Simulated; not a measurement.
# CsBrF6 at 6 levels of theory: results, times and hardware

The system is a crystal of composition CsBrF6. A run at the HSE06 level (8 atoms, 4×4×4 k mesh) took 3.0 min, on 4 threads of an Intel Xeon Platinum 8259CL (Cascade Lake). Every run below took under five minutes.

Cell: 8 atoms, space group R-3, edges of 5.270 Å, angles of 96.7°, 17.89 Å³ per atom. Single points with forces and stress, computed with an electronic-structure code. Settings: no spin polarisation.

| Method | Basis | k mesh | Gap (eV) | Pressure (GPa) | Largest force (eV/Å) | Wall time | Hardware | Notes |
| --- | --- | --- | --- | --- | --- | --- | --- | --- |
| PBE | PAW, 420 eV | 6×6×6 | 4.10 | 2.9 | 0.340 | 7.4 s | 4 threads, Intel Xeon Platinum 8259CL (Cascade Lake) | also bands on a path and fields on a grid |
| r²SCAN | PAW, 500 eV | 4×4×4 | 4.33 | 0.0 | 0.001 | 5.1 s | 2 threads, Arm Neoverse V2 |  |
| HF | PAW, 420 eV | 4×4×4 | 12.41 | −5.0 | 1.763 | 3.1 min | 4 threads, Intel Xeon Platinum 8259CL (Cascade Lake) | also bands on a path and fields on a grid |
| HSE06 | PAW, 420 eV | 4×4×4 | 5.26 | −1.0 | 0.499 | 3.0 min | 4 threads, Intel Xeon Platinum 8259CL (Cascade Lake) | also bands on a path |
| PBE0 | PAW, 420 eV | 4×4×4 | 6.02 | −1.0 | 0.507 | 3.1 min | 4 threads, Intel Xeon Platinum 8259CL (Cascade Lake) | also bands on a path |
| PBE0 | PAW, 420 eV | 4×4×4 | 6.02 | −1.0 | 0.507 | 39 s | 1 × NVIDIA H100 + 2 threads, AMD EPYC 7R13 (Zen 3) | also bands on a path and fields on a grid |

No ratio to PBE is drawn for the higher levels, since the runs differ in hardware or settings.

Starting cell: 8 atoms, space group R-3, edges of 5.505 Å, angles of 97°, 20.35 Å³ per atom. Relaxations of cell and atoms, computed with an electronic-structure code. Settings: a 4×4×4 k mesh; no spin polarisation. Each run used 4 threads of an Intel Xeon Platinum 8259CL (Cascade Lake).

| Method | Basis | Relaxed volume (Å³/atom) | Gap (eV) | Wall time |
| --- | --- | --- | --- | --- |
| PBEsol | PAW, 420 eV | 18.63 | 4.07 | 34 s |
| r²SCAN | PAW, 500 eV | 17.89 | 4.33 | 65 s |

No cost ratio is given, since the runs differ in settings.

The HSE06 run was launched with `dft run input.yaml --threads 4 --pin off --max-ram 7372MiB --backend cpu --events-out ev --progress --plain --runs-dir out`.

Each time is the wall time of a single run on a shared host, where other jobs can slow it. Other jobs may have used the GPU too. The program was a development build of December 2026, and later builds may differ in speed. Gaps are read on the k mesh, which can miss the band edges. Results belong to these settings; their convergence is not shown here.
